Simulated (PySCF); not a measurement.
# Timings for C6H12N: ωB97X and PBE0

C6H12N (SMILES CC1(C)CCC[N-]1) has 19 atoms, and is taken here with a charge of −1 and with spin multiplicity 1. An NMR calculation at the PBE0/pcSseg-1 level (179 basis functions) needed 31 s in PySCF, on 1 thread of an Intel Xeon Platinum 8259CL (Cascade Lake).

Neighbour distances: C–N 1.41 to 1.43 Å, C–C 1.53 to 1.58 Å, C–H 1.10 to 1.14 Å. NMR calculation, computed with PySCF 2.14.0 (with in-house routines). Settings: pcSseg-1 (179 functions); density fitting. PBE0 took 31 s on 1 thread of an Intel Xeon Platinum 8259CL (Cascade Lake). Result: mean C shielding 140.0 ppm, mean H shielding 29.93 ppm, HOMO–LUMO gap 4.31 eV.

The geometry is the same as above. Single point, run with PySCF 2.14.0 (with in-house routines). Settings: ma-def2-TZVP (317 functions); density fitting; continuum solvent, dichloromethane. ωB97X-D3(BJ) took 44 s on 1 thread of an Intel Xeon Platinum 8259CL (Cascade Lake). Result: energy −290.92638 hartree, HOMO–LUMO gap 7.07 eV.

Times are wall-clock times, each measured once on a host shared with other jobs, which makes it rough. Results belong to these settings; their convergence is not shown here.
